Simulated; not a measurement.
# What PBE and CCSD(T) cost for Si2NH10F

Si2NH10F has 14 atoms, and is taken here as neutral and with spin multiplicity 1. A run at the CCSD(T)/def2-TZVPP level (286 basis functions) needed 98 s, on 8 threads of an Arm Neoverse V2. Every run below took under five minutes.

Neighbour distances include: Si–Si 2.34 Å, Si–F 1.61 Å, Si–H 1.49 Å, N–H 1.01 Å. No bond of normal length joins Si2H5F, H2 and NH3, which come within 2.47 Å. The geometry need not be a minimum. Single points, computed with an electronic-structure code. Hardware for each run: 8 threads of an Arm Neoverse V2.

| Method | Basis | Energy (hartree) | Correlation energy (hartree) | HOMO–LUMO gap (eV) | Wall time | Notes |
| --- | --- | --- | --- | --- | --- | --- |
| BLYP-D4 | def2-TZVPP (286 functions) | −739.67420 | – | – | 1.1 s |  |
| PBE-D4 | def2-TZVPP (286 functions) | −739.22920 | – | – | 1.1 s |  |
| B97M-V | def2-TZVPP (286 functions) | −739.51406 | – | – | 4.6 s |  |
| r²SCAN-D4 | def2-TZVPP (286 functions) | −739.57764 | – | – | 2.0 s |  |
| HF | STO-3G (38 functions) | −728.74136 | – | – | 0.10 s |  |
| B3LYP-D4 | def2-TZVPP (286 functions) | −739.78211 | – | – | 1.4 s |  |
| PBE0-D4 | def2-TZVPP (286 functions) | −739.29818 | – | 7.32 | 1.5 s |  |
| ωB97M-V | def2-TZVPP (286 functions) | −739.58356 | – | – | 4.2 s |  |
| PBE-QIDH | def2-TZVPP (286 functions) | −739.10665 | – | – | 2.7 s | 12 frozen orbitals |
| MP2 | def2-QZVPP (554 functions) | −738.55756 | −0.84013 | – | 12 s | 12 frozen orbitals |
| RPA@PBE | def2-TZVPP (286 functions) | −738.98970 | −1.35946 | – | 2.8 s | 12 frozen orbitals |
| CCSD(T) | def2-TZVPP (286 functions) | −738.55535 | −0.86434 | – | 98 s | 12 frozen orbitals |

With matching settings and hardware, PBE-QIDH/def2-TZVPP took about 2.5 times as long as PBE-D4/def2-TZVPP, RPA@PBE/def2-TZVPP about 2.6 times and CCSD(T)/def2-TZVPP about 89 times. No ratio to PBE-D4/def2-TZVPP is drawn for MP2/def2-QZVPP, since the runs differ in settings.

The CCSD(T)/def2-TZVPP run was launched with `dft run in.yaml --threads 8 --pin off --events-out ev --progress --plain --max-ram 19148MiB`.

Times are wall-clock times, each measured once on a shared host, where other jobs can slow it. The times of the program are those of a development build of December 2026. Unless noted, its times include a search for a lower state from other starts. Results belong to these settings; their convergence is not shown here.
